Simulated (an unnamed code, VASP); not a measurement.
K3ScCl6: PBEsol and r²SCAN

The system is a crystal of composition K3ScCl6. A relaxation of cell and atoms at the r²SCAN+rVV10 level (10 atoms, 4×4×4 k mesh) finished in 3.1 h in VASP, with 1 MPI rank on an AMD EPYC (Zen 5).

Starting cell: 10 atoms, space group I4/mmm, edges of 7.835 Å, angles of 118°, 118° and 93.5°, 34.98 Å³ per atom. Relaxation of cell and atoms, computed with VASP 6.6.1. Settings: plane waves to 550 eV with PAW (Cl, K_sv, Sc_sv); a 4×4×4 k mesh; no spin polarisation. r²SCAN+rVV10 took 3.1 h with 1 MPI rank on an AMD EPYC (Zen 5). Result: relaxed volume 35.00 Å³/atom, gap 4.52 eV.

The time of r²SCAN+rVV10 includes a first relaxation with PBE, which took 43 min.

Starting cell: 10 atoms, space group I4/mmm, edges of 7.700 Å, angles of 119.3°, 119.3° and 91.2°, 32.60 Å³ per atom. Relaxation of cell and atoms, computed with the unnamed code. Further output: fields on a grid. Settings: plane waves to 420 eV with PAW; a 4×4×4 k mesh; no spin polarisation. PBEsol result: relaxed volume 34.98 Å³/atom, gap 4.01 eV.

Each step of the r²SCAN+rVV10 run was launched with:
    mpirun -np 1 vasp_std > vasp.out

Each time is the wall time of a single run on a host shared with other jobs, which makes it rough. The unnamed code was a development build of December 2026. Gaps are read on the k mesh, which can miss the band edges. Results belong to these settings; their convergence is not shown here.
